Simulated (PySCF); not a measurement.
C5H10S: results and run times by method

C5H10S (SMILES C=CCCSC) has 16 atoms, and is taken here as neutral and with spin multiplicity 1. An NMR calculation at the HSE06/6-311+G(2d,p) level (230 basis functions) finished in 36 s in PySCF, on 1 thread of an Arm Neoverse V2.

Neighbour distances: C–S 1.82 Å, C–C 1.32 to 1.53 Å, C–H 1.08 to 1.09 Å. NMR calculations, computed with PySCF 2.14.0 (with in-house routines). Settings: density fitting. Each run used 1 thread of an Arm Neoverse V2.

Method   Basis                          Mean C shielding (ppm)  Mean H shielding (ppm)  HOMO–LUMO gap (eV)  Wall time  Notes
HSE06    6-311+G(2d,p) (230 functions)  114.9                   28.61                   5.48                36 s       also field gradients
LC-ωPBE  6-311+G(2d,p) (230 functions)  120.2                   28.75                   10.68               42 s
PBE0     pcSseg-1 (159 functions)       112.9                   28.50                   6.49                15 s       also field gradients

No ratio to HSE06/6-311+G(2d,p) is drawn for LC-ωPBE/6-311+G(2d,p) or PBE0/pcSseg-1, since the runs differ in settings.

Times are wall-clock times, each measured once on a shared host, where other jobs can slow it. Results belong to these settings; their convergence is not shown here.
